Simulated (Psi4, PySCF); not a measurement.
# The cost of calculations on C8H20O4W

C8H20O4W has 33 atoms, and is taken here as neutral and with spin multiplicity 3, which need not be its ground state.

Neighbour distances include: W–O 1.78 to 2.04 Å, W–C 2.96 Å, C–O 1.38 to 1.39 Å, C–C 1.53 to 1.54 Å. Single points, computed with Psi4 1.11. Settings: unrestricted; core potential.

| Method | Basis | Energy (hartree) | Correlation energy (hartree) | Dipole (D) | Wall time | Hardware | Notes |
| --- | --- | --- | --- | --- | --- | --- | --- |
| BP86 | def2-SVPD (447 functions) | −684.62571 | – | 1.32 | 11 min | 1 thread, Intel Xeon Platinum 8259CL (Cascade Lake) | density fitting |
| TPSS-D3(BJ)+ATM | def2-TZVP (532 functions) | −685.34653 | – | 1.35 | 12 min | 1 thread, Intel Xeon Platinum 8488C (Sapphire Rapids) | density fitting |
| HF | def2-TZVP (532 functions) | −680.74486 | – | 1.52 | 4.9 min | 1 thread, Intel Xeon Platinum 8488C (Sapphire Rapids) | density fitting |
| PBE0 | def2-SVP (300 functions) | −683.75610 | – | 1.50 | 6.1 min | 1 thread, Intel Xeon 6975P-C (Granite Rapids) | density fitting; also forces |
| B2PLYP-D3M(0) | def2-SVP (300 functions) | −683.68862 | – | – | 4.1 min | 1 thread, Intel Xeon Platinum 8488C (Sapphire Rapids) | 12 frozen orbitals; density fitting for correlation |
| MP2 | def2-SV(P) (233 functions) | −681.89292 | −1.96634 | – | 43 s | 1 thread, Intel Xeon Platinum 8488C (Sapphire Rapids) | 12 frozen orbitals; density fitting; density fitting for correlation |

No ratio to BP86/def2-SVPD is drawn for the higher levels, since the runs differ in hardware and settings.

The geometry is the same as above. Single points, computed with PySCF 2.14.0. Settings: unrestricted; core potential.

| Method | Basis | Energy (hartree) | Correlation energy (hartree) | Dipole (D) | Hardware | Notes |
| --- | --- | --- | --- | --- | --- | --- |
| PBE | def2-SVP (300 functions) | −683.75247 | – | 1.43 | 8 threads, Intel Xeon Platinum 8259CL (Cascade Lake) | density fitting with def2-universal-jkfit; also forces |
| r²SCAN | def2-SVP (300 functions) | −684.16554 | – | 1.47 | 8 threads, Intel Xeon Platinum 8488C (Sapphire Rapids) | density fitting with def2-universal-jkfit; also forces |
| PBE0 | def2-SVP (300 functions) | −683.75610 | – | 1.50 | 8 threads, Intel Xeon Platinum 8488C (Sapphire Rapids) | density fitting with def2-universal-jkfit; also forces |
| MP2 | ma-def2-SVP (285 functions) | −681.94875 | −2.00516 | – | 8 threads, Intel Xeon Platinum 8375C (Ice Lake) | 12 frozen orbitals; density fitting |

No ratio to PBE/def2-SVP is drawn for r²SCAN/def2-SVP, PBE0/def2-SVP or MP2/ma-def2-SVP, since the runs differ in hardware or settings.

The MP2/ma-def2-SVP run was launched with `OMP_NUM_THREADS=8 python calc.py`.

Each time is the wall time of a single run on a shared host, where other jobs can slow it. Results belong to these settings; their convergence is not shown here.
